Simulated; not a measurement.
# How long does HSE06 take for In10As10?

The system is a slab of composition In10As10. A run at the HSE06 level (20 atoms, 6×4×1 k mesh) needed 74 s, on one NVIDIA H100 GPU and 2 threads of an AMD EPYC 7R13 (Zen 3). Every run below took under five minutes.

Cell: 20 atoms, edges of 4.298, 7.049 and 30.128 Å, angles of 90°. Single points, run with an electronic-structure code. Settings: plane waves to 420 eV with PAW (an earlier set); no spin polarisation. Each run used one NVIDIA H100 GPU and 2 threads of an AMD EPYC 7R13 (Zen 3).

| Method | k mesh | Gap (eV) | Largest force (eV/Å) | Wall time | Notes |
| --- | --- | --- | --- | --- | --- |
| PBEsol | 10×6×1 | 0.30 | 0.008 | 6.8 s | also forces |
| HSE06 | 6×4×1 | 0.92 | – | 74 s |  |

No ratio is drawn from the two times, since the runs differ in settings.

Another structure of this composition, at the start: 20 atoms, edges of 4.294, 7.043 and 30.115 Å, angles of 90°. Relaxation of the atoms, computed with an electronic-structure code. Settings: plane waves to 500 eV with PAW (an earlier set); a 5×4×1 k mesh; no spin polarisation. r²SCAN+rVV10 took 4.2 min on 8 threads of an Intel Xeon 6975P-C (Granite Rapids). Result: gap 0.64 eV.

The r²SCAN+rVV10 run was launched with `dft run input.yaml --threads 8 --pin off --max-ram 22528MiB --backend cpu --events-out ev --progress --plain --runs-dir out`.

Each time is the wall time of a single run on a shared host, where other jobs can slow it. Other jobs may have used the GPU too. The times of the program are those of a development build of December 2026. Gaps lie between the cell's highest filled and lowest empty level on the k mesh. The results hold for the settings shown, and need not be converged.
